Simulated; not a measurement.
# EuZnIn3: results and run times by method

The system is a crystal of composition EuZnIn3. A relaxation of cell and atoms at the r²SCAN level (5 atoms, 10×10×10 k mesh) finished in 6.5 min, on 8 threads of an Arm Neoverse V1. Every run below took under ten minutes.

Starting cell: 5 atoms, space group I4mm, edges of 6.806 Å, angles of 139.3°, 139.3° and 58.9°, 26.52 Å³ per atom. Relaxations of cell and atoms, run with an electronic-structure code. Further output: populations. Settings: a 10×10×10 k mesh; spin-polarised.

| Method | Basis | Relaxed volume (Å³/atom) | Gap (eV) | Net moment (μB) | Wall time | Hardware | Notes |
| --- | --- | --- | --- | --- | --- | --- | --- |
| PBE | PAW, 420 eV | 25.93 | none | 6.95 | 2.2 min | 8 threads, Arm Neoverse V2 | also fields on a grid |
| PBEsol | PAW, 420 eV | 24.22 | none | 6.93 | 3.1 min | 8 threads, Arm Neoverse V2 | also fields on a grid |
| r²SCAN | PAW, 500 eV | 25.12 | none | 6.98 | 6.5 min | 8 threads, Arm Neoverse V1 |  |

No ratio to PBE is drawn for r²SCAN, since the runs differ in hardware and settings.

The r²SCAN run was launched with `dft run input.yaml --threads 8 --pin off --max-ram 14336MiB --backend cpu --events-out ev --progress --plain --runs-dir out`.

Each time is the wall time of a single run on a shared host, where other jobs can slow it. The times of the program are those of a development build of December 2026. Some runs may not have reached the lowest state. The results hold for the settings shown, and need not be converged.
